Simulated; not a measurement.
# What PBE and CCSD(T) cost for CH2F3Si

CH2F3Si has 7 atoms, and is taken here with a charge of −1 and with spin multiplicity 1. A run at the CCSD(T)/def2-SVP level (84 basis functions) needed 8.1 s, on 1 thread of an Arm Neoverse V2. Every run below took under a minute.

Neighbour distances: Si–F 1.65 to 1.66 Å, Si–C 1.73 Å, C–H 1.10 Å. Single points, computed with an electronic-structure code. Settings: def2-SVP (84 functions). Hardware for each run: 1 thread of an Arm Neoverse V2.

| Method | Energy (hartree) | Correlation energy (hartree) | Wall time | Notes |
| --- | --- | --- | --- | --- |
| PBE | −627.67093 | – | 1.7 s |  |
| SVWN5 | −624.75038 | – | 0.94 s |  |
| r²SCAN | −627.98994 | – | 4.5 s |  |
| HF | −626.09119 | – | 0.76 s |  |
| B3LYP | −628.17909 | – | 2.4 s |  |
| PBE0-D4 | −627.71337 | – | 2.4 s |  |
| ωB97M-V | −628.05369 | – | 12 s |  |
| B2PLYP | −627.77224 | – | 4.2 s | 9 frozen orbitals |
| MP2 | −626.88052 | −0.78933 | 0.98 s | 9 frozen orbitals |
| RPA@PBE | −627.21888 | −1.17343 | 3.3 s | 9 frozen orbitals |
| CCSD(T) | −626.91639 | −0.82520 | 8.1 s | 9 frozen orbitals |

On like hardware and at like settings, ωB97M-V took about 7.0 times as long as PBE, B2PLYP about 2.5 times and RPA@PBE about 2.0 times. No ratio to PBE is drawn for MP2 or CCSD(T), because of different settings or a very short run. MP2 gives 96 % of the correlation energy of CCSD(T).

The CCSD(T) run was launched with `dft run molecule.yaml --threads 1 --pin off --max-ram 3480MiB --events-out events.jsonl --progress --plain --runs-dir runs`.

Each time is the wall time of a single run on a shared host, where other jobs can slow it. The times of the program are those of a development build of December 2026. Unless noted, its times include a search for a lower state from other starts. The results hold for the settings shown, and need not be converged.
